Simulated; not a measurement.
What PBEsol and r²SCAN cost for SbN

The system is a crystal of composition SbN. A relaxation of cell and atoms at the r²SCAN level (6 atoms, 6×6×8 k mesh) took 68 s, on 2 threads of an Intel Xeon 6975P-C (Granite Rapids). Every run below took under five minutes.

Starting cell: 6 atoms, space group P-62m, edges of 4.752, 4.752 and 2.660 Å, angles of 90°, 90° and 120°, 8.67 Å³ per atom. Relaxation of cell and atoms, computed with an electronic-structure code. Settings: plane waves to 500 eV with PAW; a 6×6×8 k mesh; no spin polarisation. r²SCAN took 68 s on 2 threads of an Intel Xeon 6975P-C (Granite Rapids). Result: relaxed volume 15.84 Å³/atom, no gap.

Starting cell: 6 atoms, space group P-62m, edges of 4.733, 4.733 and 2.646 Å, angles of 90°, 90° and 120°, 8.56 Å³ per atom. Relaxation of cell and atoms, run with an electronic-structure code. Settings: plane waves to 420 eV with PAW; a 6×6×8 k mesh; no spin polarisation. PBEsol took 54 s on 2 threads of an Intel Xeon Platinum 8259CL (Cascade Lake). Result: relaxed volume 15.39 Å³/atom, no gap.

The r²SCAN run was launched with:
    dft run input.yaml --threads 2 --pin off --max-ram 5120MiB --backend cpu --events-out ev --progress --plain --runs-dir out

Each time is the wall time of a single run on a host shared with other jobs, which makes it rough. The program was a development build of December 2026, and later builds may differ in speed. Results belong to these settings; their convergence is not shown here.
